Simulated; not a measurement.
The cost of calculations on C2H3AlS

C2H3AlS has 7 atoms, and is taken here as neutral and with spin multiplicity 1. A run at the CCSD(T)/def2-TZVPP level (188 basis functions) finished in 29 s, on 2 threads of an Arm Neoverse V2. Every run below took under a minute.

Neighbour distances include: C–S 1.67 Å, Al–C 1.89 Å, C–C 1.22 Å, S–H 1.35 Å. Single points, run with an electronic-structure code. Settings: def2-TZVPP (188 functions). Hardware for each run: 2 threads of an Arm Neoverse V2.

Method     Energy (hartree)  Correlation energy (hartree)  HOMO–LUMO gap (eV)  Wall time  Notes
PBE-D4     −718.20802        –                             –                   1.6 s
r²SCAN-D4  −718.51393        –                             –                   3.5 s
B3LYP-D4   −718.67091        –                             –                   2.0 s
PBE0-D4    −718.26554        –                             5.36                2.2 s
ωB97M-V    −718.54406        –                             –                   7.0 s
CCSD(T)    −717.53320        −0.61427                      –                   29 s       12 frozen orbitals

At the same numerical settings on the same kind of machine, r²SCAN-D4 took about 2.2 times as long as PBE-D4, ωB97M-V about 4.5 times and CCSD(T) about 18 times.

The CCSD(T) run was launched with:
    dft run in.yaml --threads 2 --pin off --events-out ev --progress --plain --max-ram 4352MiB

Times are wall-clock times, each measured once on a host shared with other jobs, which makes it rough. The times of the program are those of a development build of December 2026. Unless noted, its times include a search for a lower state from other starts. The results hold for the settings shown, and need not be converged.
